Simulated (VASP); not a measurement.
# GaN (F-43m) in VASP: a series of runs, part 2 of 2

VASP 6.6.1.

### Step 4. Elastic constants, PBEsol

This run uses another cell than the first one, of 10.35 Å³/atom, 0.909 times its volume.

File INCAR:

```
SYSTEM = GaN
PREC = Accurate
ENCUT = 600
EDIFF = 1E-8
ISMEAR = 0
SIGMA = 0.01
LREAL = .FALSE.
LASPH = .TRUE.
NELM = 60
ALGO = Normal
ISIF = 3
LWAVE = .FALSE.
LCHARG = .FALSE.
GGA = PS
IBRION = 6
NFREE = 2
POTIM = 0.015
NSW = 1
```

File KPOINTS:

```
Automatic mesh
0
G
  10 10 10
  0 0 0
```

File POSCAR:

```
GaN
1.0
    0.0000000000      2.1789661073      2.1789661073
    2.1789661073      0.0000000000      2.1789661073
    2.1789661073      2.1789661073      0.0000000000
Ga N
1 1
Direct
    0.0000000000      0.0000000000      0.0000000000
    0.7500000000      0.7500000000      0.7500000000
```

Potentials or basis: VASP PAW PBE potentials, release 64 (Ga_d, N).

Run with:

```bash
$ cat potpaw_PBE.64/Ga_d/POTCAR potpaw_PBE.64/N/POTCAR > POTCAR
$ mpirun -np 1 vasp_std > vasp.out
```

OUTCAR:

```text
SYSTEM = GaN
   PREC = Accurate
   ENCUT = 600
   EDIFF = 1E-8
   ISMEAR = 0
   LREAL = .FALSE.
   LASPH = .TRUE.
   NELM = 60
   ISIF = 3
   GGA = PS
   IBRION = 6
   NFREE = 2
   POTIM = 0.015
   NSW = 1

 ion  position               nearest neighbor table
   1  0.000  0.000  0.000-   2 1.89   2 1.89   2 1.89   2 1.89
   2  0.750  0.750  0.750-   1 1.89   1 1.89   1 1.89   1 1.89
[... 836 lines left out ...]
             X         Y         Z           dx          dy          dz
      0.000000  0.000000  0.000000     0.408924   -0.000000    0.000000
      3.268449  3.268449  3.268449    -0.912568   -0.000000    0.000000
[... 21 lines left out ...]
   6 f/i=    0.000217 THz     0.001365 2PiTHz    0.007246 cm-1     0.000898 meV
             X         Y         Z           dx          dy          dz
      0.000000  0.000000  0.000000     0.016055   -0.802627   -0.433950
      3.268449  3.268449  3.268449     0.007194   -0.359659   -0.194454

--------------------------------------------------------------------------------------------------------

 ELASTIC MODULI CONTR FROM IONIC RELAXATION (kBar)
 Direction    XX          YY          ZZ          XY          YZ          ZX
 --------------------------------------------------------------------------------
 XX          -0.0000     -0.0000      0.0000      0.0000     -0.0000     -0.0000
 YY          -0.0000     -0.0000     -0.0000      0.0000      0.0000     -0.0000
 ZZ           0.0000     -0.0000     -0.0000     -0.0000      0.0000     -0.0000
 XY           0.0000      0.0000     -0.0000   -948.3620      0.0000      0.0000
 YZ          -0.0000      0.0000      0.0000      0.0000   -948.3620      0.0000
 ZX          -0.0000     -0.0000     -0.0000      0.0000      0.0000   -948.3620
 --------------------------------------------------------------------------------

 TOTAL ELASTIC MODULI (kBar)
 Direction    XX          YY          ZZ          XY          YZ          ZX
 --------------------------------------------------------------------------------
 XX        3290.7952   2184.8342   2184.8342      0.0000     -0.0000     -0.0000
 YY        2184.8342   3290.7952   2184.8342      0.0000      0.0000     -0.0000
 ZZ        2184.8342   2184.8342   3290.7952     -0.0000     -0.0000     -0.0000
 XY           0.0000      0.0000     -0.0000   1621.8585     -0.0000     -0.0000
 YZ          -0.0000      0.0000     -0.0000     -0.0000   1621.8585      0.0000
 ZX          -0.0000     -0.0000     -0.0000     -0.0000      0.0000   1621.8585
 --------------------------------------------------------------------------------
```

OSZICAR:

```text
N       E                     dE             d eps       ncg     rms          rms(c)
DAV:   1     0.922114699510E+02    0.92211E+02   -0.10598E+04  1302   0.276E+03
DAV:   2    -0.776601696198E+01   -0.99977E+02   -0.94411E+02  1357   0.384E+02
DAV:   3    -0.148814672747E+02   -0.71155E+01   -0.70743E+01  1397   0.953E+01
DAV:   4    -0.149971613906E+02   -0.11569E+00   -0.11561E+00  1421   0.130E+01
[... 195 lines left out ...]
DAV:   4    -0.129947836699E+02   -0.19167E-04   -0.23284E-04  5004   0.163E-01    0.232E-02
DAV:   5    -0.129947799951E+02    0.36748E-05   -0.42422E-06  5715   0.314E-02    0.923E-03
DAV:   6    -0.129947795882E+02    0.40684E-06   -0.24428E-06  4786   0.243E-02    0.242E-03
DAV:   7    -0.129947796084E+02   -0.20204E-07   -0.21986E-07  4956   0.632E-03    0.680E-04
DAV:   8    -0.129947796092E+02   -0.76216E-09   -0.78608E-09  2774   0.145E-03
  17 F= -.12994780E+02 E0= -.12994780E+02  d E =-.327141E-40
```

It took 6.3 min on 1 thread of Intel Xeon 6975P-C (Granite Rapids), shared host; peak memory 0.31 GiB.

What came out:

```yaml
Elastic_constants_C11_C12_C44: 351, 240, 162 GPa
Voigt_bulk_modulus: 277 GPa
Highest_phonon_frequency_at_Γ_LO-TO_splitting_left_out: 612 cm⁻¹
```

Phonon frequencies in cm⁻¹ (negative: imaginary):
```tsv
q point	frequencies
(0.000, 0.000, 0.000)	0 0 0 612 612 612
```

Elastic tensor in Voigt notation (GPa, in the Cartesian axes of the cell as first typed):
```
351 240 240   0   0   0
240 351 240   0   0   0
240 240 351   0   0   0
  0   0   0 162   0   0
  0   0   0   0 162   0
  0   0   0   0   0 162
```

Clamped-ion elastic tensor (GPa):
```
351 240 240   0   0   0
240 351 240   0   0   0
240 240 351   0   0   0
  0   0   0 257   0   0
  0   0   0   0 257   0
  0   0   0   0   0 257
```

On the elastic constants: the cell is under a pressure of 21.5 GPa, the mean of the first three numbers on the first "in kB" line of OUTCAR. With IBRION = 6, VASP's tables follow a convention in which the nine constants of the upper-left block (C11, C12, …, C33) lack the cell's pressure, while stability, moduli and sound speeds follow from the slopes of stress against strain, which include it. So 21.5 GPa was added to those nine, and the others, such as C44, are unchanged. That makes C11 351 GPa in place of 329, and the Voigt bulk modulus 277 GPa in place of 255. The table in the OUTCAR excerpt is as VASP printed it.

Caveat: the cell is under stress, which shifts elastic constants; the PAW data sets were made with another functional, which shifts forces and pressure a little.

### Step 5. Phonons, PBEsol

This run uses another cell than the first one, of 10.42 Å³/atom, 0.916 times its volume.

File INCAR:

```
SYSTEM = GaN
ALGO = Normal
EDIFF = 1E-8
ENCUT = 520
GGA = PS
IBRION = 8
ISIF = 2
ISMEAR = 0
LASPH = .TRUE.
LCHARG = .FALSE.
LEPSILON = .TRUE.
LREAL = .FALSE.
LWAVE = .FALSE.
NELM = 80
NSW = 1
PREC = Accurate
SIGMA = 0.01
```

File KPOINTS:

```
k-points
0
G
  10 10 10
  0 0 0
```

File POSCAR:

```
GaN
1.0
    0.0000000000      2.1842779549      2.1842779549
    2.1842779549      0.0000000000      2.1842779549
    2.1842779549      2.1842779549      0.0000000000
Ga N
1 1
Direct
    0.0000000000      0.0000000000      0.0000000000
    0.7500000000      0.7500000000      0.7500000000
```

Potentials or basis: VASP PAW PBE potentials, release 64 (Ga_d, N).

Run with:

```bash
$ cat potpaw_PBE.64/Ga_d/POTCAR potpaw_PBE.64/N/POTCAR > POTCAR
$ mpirun -np 1 vasp_std > vasp.out
```

OUTCAR:

```text
SYSTEM = GaN
   EDIFF = 1E-8
   ENCUT = 520
   GGA = PS
   IBRION = 8
   ISIF = 2
   ISMEAR = 0
   LASPH = .TRUE.
   LEPSILON = .TRUE.
   LREAL = .FALSE.
   NELM = 80
   NSW = 1
   PREC = Accurate

 ion  position               nearest neighbor table
   1  0.000  0.000  0.000-   2 1.89   2 1.89   2 1.89   2 1.89
   2  0.750  0.750  0.750-   1 1.89   1 1.89   1 1.89   1 1.89

  LATTYP: Found a face centered cubic cell.
 ALAT       =     4.3685559098

  Lattice vectors:

 A1 = (   0.0000000000,   2.1842779549,   2.1842779549)
 A2 = (   2.1842779549,   0.0000000000,   2.1842779549)
 A3 = (   2.1842779549,   2.1842779549,   0.0000000000)

Analysis of symmetry for initial positions (statically):
=====================================================================
 Subroutine PRICEL returns:
 Original cell was already a primitive cell.

 Routine SETGRP: Setting up the symmetry group for a
 face centered cubic supercell.

 Subroutine GETGRP returns: Found 24 space group operations
 (whereof 24 operations were pure point group operations)
 out of a pool of 48 trial point group operations.

The static configuration has the point symmetry T_d .

Analysis of symmetry for dynamics (positions and initial velocities):
=====================================================================
 Subroutine PRICEL returns:
 Original cell was already a primitive cell.

 Routine SETGRP: Setting up the symmetry group for a
 face centered cubic supercell.
[... 644 lines left out ...]

 PIEZOELECTRIC TENSOR (including local field effects)  for field in x, y, z        (C/m^2)
          XX          YY          ZZ          XY          YZ          ZX
  --------------------------------------------------------------------------------
  x    -0.00000    -0.00000    -0.00000     0.00000     1.00132     0.00000
  y    -0.00000     0.00000    -0.00000     0.00000     0.00000     1.00132
  z     0.00000     0.00000     0.00000     1.00132     0.00000     0.00000

 BORN EFFECTIVE CHARGES (including local field effects) (in |e|, cummulative output)
 ---------------------------------------------------------------------------------
 ion    1
    1     2.60565     0.00000     0.00000
    2     0.00000     2.60565     0.00000
    3     0.00000     0.00000     2.60565
 ion    2
    1    -2.60565     0.00000     0.00000
    2     0.00000    -2.60565     0.00000
    3     0.00000     0.00000    -2.60565

 INTERNAL STRAIN TENSOR FOR ION    2 for displacements in x,y,z  (eV/Angst):
          X           Y           Z          XY          YZ          ZX
  --------------------------------------------------------------------------------
  x     0.00000     0.00000     0.00000     0.00000    13.49078     0.00000
  y     0.00000    -0.00000     0.00000     0.00000     0.00000    13.49078
  z     0.00000     0.00000     0.00000    13.49078     0.00000     0.00000

 SECOND DERIVATIVES (NOT SYMMETRIZED)
 ------------------------------------
               1X          1Y          1Z          2X          2Y          2Z
  1X   -15.739026    0.000000    0.000000   15.739026    0.000000    0.000000
  1Y     0.000000  -15.739026    0.000000    0.000000   15.739026    0.000000
  1Z     0.000000    0.000000  -15.739026    0.000000    0.000000   15.739026
  2X    15.753626    0.000000    0.000000  -15.753626    0.000000    0.000000
  2Y     0.000000   15.753626    0.000000    0.000000  -15.753626    0.000000
  2Z     0.000000    0.000000   15.753626    0.000000    0.000000  -15.753626

 Eigenvectors and eigenvalues of the dynamical matrix
 ----------------------------------------------------

   1 f  =   18.170412 THz   114.168064 2PiTHz  606.099696 cm-1    75.146751 meV
             X         Y         Z           dx          dy          dz
      0.000000  0.000000  0.000000    -0.110388   -0.393590   -0.000000
      3.276417  3.276417  3.276417     0.246452    0.878728    0.000000
[... 21 lines left out ...]
   6 f/i=    0.003143 THz     0.019745 2PiTHz    0.104825 cm-1     0.012997 meV
             X         Y         Z           dx          dy          dz
      0.000000  0.000000  0.000000     0.012066   -0.146563    0.900708
      3.276417  3.276417  3.276417     0.005404   -0.065647    0.403436

--------------------------------------------------------------------------------------------------------

 MACROSCOPIC STATIC DIELECTRIC TENSOR IONIC CONTRIBUTION
 ------------------------------------------------------
           3.743399    -0.000000     0.000000
          -0.000000     3.743399     0.000000
           0.000000     0.000000     3.743399
 ------------------------------------------------------

 ELASTIC MODULI CONTR FROM IONIC RELAXATION (kBar)
 Direction    XX          YY          ZZ          XY          YZ          ZX
 --------------------------------------------------------------------------------
 XX          -0.0000     -0.0000     -0.0000      0.0000      0.0000      0.0000
 YY          -0.0000     -0.0000     -0.0000      0.0000      0.0000      0.0000
 ZZ          -0.0000     -0.0000     -0.0000     -0.0000      0.0000      0.0000
 XY           0.0000      0.0000     -0.0000   -844.9419     -0.0000     -0.0000
 YZ           0.0000      0.0000      0.0000     -0.0000   -844.9419      0.0000
 ZX           0.0000      0.0000      0.0000     -0.0000      0.0000   -844.9419
 --------------------------------------------------------------------------------

 PIEZOELECTRIC TENSOR IONIC CONTR  for field in x, y, z        (C/m^2)
          XX          YY          ZZ          XY          YZ          ZX
  --------------------------------------------------------------------------------
  x     0.00000     0.00000     0.00000    -0.00000    -1.67347     0.00000
  y     0.00000     0.00000     0.00000    -0.00000     0.00000    -1.67347
  z     0.00000     0.00000    -0.00000    -1.67347    -0.00000    -0.00000
```

stdout:

```text
POSCAR found type information on POSCAR GaN
 POSCAR found :  2 types and       2 ions
 scaLAPACK will be used
 -----------------------------------------------------------------------------
|                                                                             |
|                                                                             |
[... 105 lines left out ...]
 LRF_COMMUTATOR internal error: the vector H(1)-e(1) S(1) |phi(0)> is not orthog
 onal to |phi(0)> (1.695860672427663E-004,-2.622901895676932E-015)
 LRF_COMMUTATOR internal error: the vector H(1)-e(1) S(1) |phi(0)> is not orthog
 onal to |phi(0)> (-1.069740968696886E-004,8.153200337090993E-016)
 Linear response to external field (no local field effect), progress :
  Direction:   1
 dielectric tensor                  component  1 :     6.496     2.371     0.557
 Linear response to external field (no local
```

Run time: 3.4 min. Hardware: 1 thread of Intel Xeon Platinum 8488C (Sapphire Rapids), shared host; peak memory 0.24 GiB.

Results:

- Electronic dielectric tensor (diagonal): 5.52
- Born charges (mean of the diagonal): Ga +2.61; N -2.61 e
- Highest phonon frequency at Γ, LO-TO splitting left out: 606 cm⁻¹

Phonon frequencies in cm⁻¹ (negative: imaginary):
```csv
q point,frequencies
"(0.000, 0.000, 0.000)",0 0 0 606 606 606
```

Electronic dielectric tensor:
```
5.52 0.00 0.00
0.00 5.52 0.00
0.00 0.00 5.52
```

Born effective charge tensors (e):
atom 1, Ga
```
2.61 0.00 0.00
0.00 2.61 0.00
0.00 0.00 2.61
```
atom 2, N
```
-2.61  0.00  0.00
 0.00 -2.61  0.00
 0.00  0.00 -2.61
```

Caveat: the atoms weren't relaxed first, which shifts response properties; the PAW data sets were made with another functional, which shifts forces and pressure a little.
